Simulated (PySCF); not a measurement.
C15H12N2S: results and run times by method

C15H12N2S (SMILES C#Cc1ccc(N=Nc2ccc(SC)cc2)cc1) has 30 atoms, and is taken here as neutral and with spin multiplicity 1. An NMR calculation at the WP04/6-31G* level (280 basis functions) needed 66 s in PySCF, on 1 thread of an Arm Neoverse N1. Every run below took under five minutes.

Neighbour distances include: C–S 1.76 to 1.81 Å, N–N 1.27 Å, C–N 1.37 Å, C–C 1.20 to 1.41 Å. NMR calculations, run with PySCF 2.14.0 (with in-house routines). Settings: density fitting. Hardware for each run: 1 thread of an Arm Neoverse N1.

Method  Basis                    Mean C shielding (ppm)  Mean H shielding (ppm)  HOMO–LUMO gap (eV)  Wall time  Notes
LDA     6-311G* (368 functions)  60.7                    25.81                   1.60                46 s       continuum solvent, chloroform
WP04    6-31G* (280 functions)   76.5                    27.06                   2.61                66 s

No ratio is drawn from the two times, since the runs differ in settings.

Each time is the wall time of a single run on a host shared with other jobs, which makes it rough. Results belong to these settings; their convergence is not shown here.
